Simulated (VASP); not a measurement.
The cost of calculations on AlPCl2

The system is a slab of composition AlPCl2. A run at the r²SCAN level (4 atoms, 9×9×1 k mesh) finished in 8.3 min in VASP, with 1 MPI rank on an Intel Xeon Platinum 8259CL (Cascade Lake). Every run below took under ten minutes.

Cell: 4 atoms, edges of 3.930, 3.930 and 33.960 Å, angles of 90°, 90° and 120°. Single points with forces and stress, computed with VASP 6.6.1. Settings: a 9×9×1 k mesh; no spin polarisation.

Method      Basis                    Gap (eV)  Largest force (eV/Å)  Wall time  Hardware                                                 Notes
PBE-D3(BJ)  PAW (Al, Cl, P), 400 eV  1.90      0.099                 2.5 min    1 MPI rank, Intel Xeon Platinum 8481C (Sapphire Rapids)
r²SCAN      PAW (Al, Cl, P), 520 eV  2.24      0.261                 8.3 min    1 MPI rank, Intel Xeon Platinum 8259CL (Cascade Lake)    also fields on a grid

No ratio is drawn from the two times, since the runs differ in hardware and settings. The time of r²SCAN includes a first step with PBE, which took 1.8 min.

Each step of the r²SCAN run was launched with:
    mpirun -np 1 vasp_std > vasp.out

Times are wall-clock times, each measured once on a shared host, where other jobs can slow it. Gaps lie between the cell's highest filled and lowest empty level on the k mesh. The results hold for the settings shown, and need not be converged.
